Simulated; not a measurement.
# What PBE and ωB97X-V cost for GeNH5Te

GeNH5Te (SMILES [NH2][GeH2][TeH]) has 8 atoms, and is taken here as neutral and with spin multiplicity 1. A geometry optimisation at the ωB97X-V/def2-SVP level (97 basis functions) took 3.2 min, on 1 thread of an Arm Neoverse V1. Every run below took under five minutes.

Neighbour distances at the start include: Ge–Te 2.58 Å, Ge–N 1.85 Å, Te–H 1.68 Å, Ge–H 1.55 to 1.56 Å. Geometry optimisations, computed with an electronic-structure code. Settings: def2-SVP (97 functions); core potential. Hardware for each run: 1 thread of an Arm Neoverse V1.
- PBE-D4: 30 s; energy −2402.10248 hartree, dipole 1.79 D
- ωB97X-V: 3.2 min; energy −2402.27057 hartree, dipole 1.85 D

No cost ratio is given, because of possibly different numbers of steps.

The ωB97X-V run was launched with `dft run input.yaml --threads 1 --pin off --max-ram 2560MiB --backend cpu --events-out ev --progress --plain --runs-dir out`.

Each time is the wall time of a single run on a shared host, where other jobs can slow it. The times of the program are those of a development build of December 2026. Unless noted, its times include a search for a lower state from other starts. Results belong to these settings; their convergence is not shown here.
